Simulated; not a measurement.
# CHGaInP at 2 levels of theory: results, times and hardware

CHGaInP has 5 atoms, and is taken here as neutral and with spin multiplicity 1. A run at the r²SCAN-D4/def2-SVP level (95 basis functions) took 3.9 s, on 1 thread of an AMD EPYC 7R43 (Zen 3). Every run below took under ten seconds.

Neighbour distances: In–C 2.55 Å, Ga–C 2.24 Å, C–P 1.59 Å. No bond of normal length joins CGaInP and H, which come within 2.32 Å. Single points, run with an electronic-structure code. Each run used 1 thread of an AMD EPYC 7R43 (Zen 3).
- r²SCAN-D4 (def2-SVP, 95 functions; no search from other starts; core potential): 3.9 s; energy −2494.61591 hartree, HOMO–LUMO gap 2.37 eV
- HF (STO-3G, 60 functions): 9.0 s; energy −7958.41269 hartree

No ratio is drawn from the two times, since the runs differ in settings.

The r²SCAN-D4/def2-SVP run was launched with `dft run input.yaml --threads 1 --pin off --max-ram 2610MiB --events-out events.jsonl --progress --plain --runs-dir runs`.

Times are wall-clock times, each measured once on a shared host, where other jobs can slow it. The times of the program are those of a development build of December 2026. Unless noted, its times include a search for a lower state from other starts. The results hold for the settings shown, and need not be converged.
